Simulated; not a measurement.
# The cost of calculations on C7H13CuO2S

C7H13CuO2S has 24 atoms, and is taken here with a charge of −1 and with spin multiplicity 2. A run at the PBE0-D4/def2-TZVP level (439 basis functions) needed 16 s, on one NVIDIA H100 GPU and 2 threads of an AMD EPYC 7R13 (Zen 3). Every run below took under a minute.

Neighbour distances include: Cu–S 2.15 Å, Cu–O 1.96 Å, C–S 1.83 Å, C–O 1.28 Å. Single points, computed with an electronic-structure code. Settings: def2-TZVP (439 functions); unrestricted; no search from other starts; density fitting. Each run used one NVIDIA H100 GPU and 2 threads of an AMD EPYC 7R13 (Zen 3).
- PBE-D4 (started from an earlier run): 7.5 s; energy −2463.04569 hartree
- BHLYP-D4 (started from an earlier run): 4.7 s; energy −2463.63940 hartree
- PBE0-D4: 16 s; energy −2463.08591 hartree

No ratio to PBE-D4 is drawn for BHLYP-D4 or PBE0-D4, because of different settings or a start from an earlier run. The highest filled level lies above zero in at least one run, where the extra charge is then held only by the finite basis.

The PBE0-D4 run was launched with `dft run in.yaml --threads 2 --pin off --events-out ev --progress --plain --max-ram 32768MiB --backend cuda --devices 0, --max-vram 18GiB`.

Times are wall-clock times, each measured once on a host shared with other jobs, which makes it rough. Other jobs may have used the GPU too. The times of the program are those of a development build of December 2026. The results hold for the settings shown, and need not be converged.
